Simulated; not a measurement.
C3H3NO at 2 levels of theory: results, times and hardware

C3H3NO (SMILES OC1=CC=N1) has 8 atoms, and is taken here as neutral and with spin multiplicity 1. A geometry optimisation at the B3LYP-D4/def2-SVP level (85 basis functions) needed 59 s, on 1 thread of an Intel Xeon at 2.5 GHz (Skylake/Cascade Lake). Every run below took under a minute.

Neighbour distances at the start include: C–O 1.22 Å, C–N 1.31 to 1.46 Å, C–C 1.32 to 1.36 Å, O–H 1.04 Å. Geometry optimisations, run with an electronic-structure code. Settings: def2-SVP (85 functions).

Method    Energy (hartree)  Dipole (D)  Wall time  Hardware
PBE-D4    −245.51005        0.56        13 s       2 threads, Arm Neoverse V1
B3LYP-D4  −245.78751        0.37        59 s       1 thread, Intel Xeon at 2.5 GHz (Skylake/Cascade Lake)

No ratio is drawn from the two times, since the runs differ in hardware and settings.

The B3LYP-D4 run was launched with:
    dft run input.yaml --threads 1 --pin off --max-ram 2048MiB --backend cpu --events-out ev --progress --plain --runs-dir out

Times are wall-clock times, each measured once on a shared host, where other jobs can slow it. The program was a development build of December 2026, and later builds may differ in speed. Unless noted, its times include a search for a lower state from other starts. Results belong to these settings; their convergence is not shown here.
